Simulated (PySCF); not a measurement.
# The cost of calculations on CH8SeSi3

CH8SeSi3 (SMILES [SiH3][SiH]1C[SiH2][Se]1) has 13 atoms, and is taken here as neutral and with spin multiplicity 1. An NMR calculation at the B3LYP/pcSseg-1 level (170 basis functions) needed 19 s in PySCF, on 1 thread of an Arm Neoverse V2. Every run below took under a minute.

Neighbour distances include: Si–Se 2.30 to 2.31 Å, Si–Si 2.34 Å, Si–C 1.89 to 1.90 Å, Si–H 1.49 to 1.50 Å. NMR calculations, computed with PySCF 2.14.0 (with in-house routines). Settings: pcSseg-1 (170 functions); density fitting. Each run used 1 thread of an Arm Neoverse V2.

| Method | Mean C shielding (ppm) | Mean H shielding (ppm) | HOMO–LUMO gap (eV) | Wall time |
| --- | --- | --- | --- | --- |
| BP86 | 183.3 | 27.32 | 4.09 | 23 s |
| PBE | 184.2 | 27.24 | 4.07 | 24 s |
| B3LYP | 182.9 | 27.64 | 5.56 | 19 s |
| BHandHLYP | 189.1 | 27.86 | 7.79 | 19 s |
| PBE0 | 189.9 | 27.46 | 5.94 | 19 s |

On like hardware and at like settings, PBE0 took about 0.77 times as long as PBE. A ratio under one can come from fewer iterations or a quieter host.

Each time is the wall time of a single run on a shared host, where other jobs can slow it. Results belong to these settings; their convergence is not shown here.
